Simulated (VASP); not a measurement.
# The cost of calculations on CmTl

The system is a crystal of composition CmTl. A run at the r²SCAN level (2 atoms, 10×10×8 k mesh) took 31 min in VASP, with 1 MPI rank on an AMD EPYC (Zen 5).

Cell: 2 atoms, space group P4/mmm, edges of 3.638, 3.638 and 4.425 Å, angles of 90°, 29.28 Å³ per atom. Single point with forces, stress and populations, run with VASP 6.6.1. Settings: plane waves to 500 eV with PAW (Cm, Tl_d); a 6×6×4 k mesh; spin-polarised. PBE+U (U = 4 eV on Cm) took 99 s with 1 MPI rank on an Intel Xeon. Result: no gap, pressure 0.0 GPa, net moment 7.69 μB.

Another cell: 2 atoms, space group P4/mmm, edges of 3.539, 3.539 and 4.600 Å, angles of 90°, 28.80 Å³ per atom. Single point with forces, stress, populations and fields on a grid, computed with VASP 6.6.1. Settings: plane waves to 800 eV with PAW (Cm, Tl_d); a 10×10×8 k mesh; spin-polarised. r²SCAN took 31 min with 1 MPI rank on an AMD EPYC (Zen 5). Result: no gap, pressure −2.2 GPa, net moment 7.50 μB.

The time of r²SCAN includes a first step with PBE, which took 12 min.

Each step of the r²SCAN run was launched with `mpirun -np 1 vasp_std > vasp.out`.

Times are wall-clock times, each measured once on a host shared with other jobs, which makes it rough. Some runs may not have reached the lowest state. The results hold for the settings shown, and need not be converged.
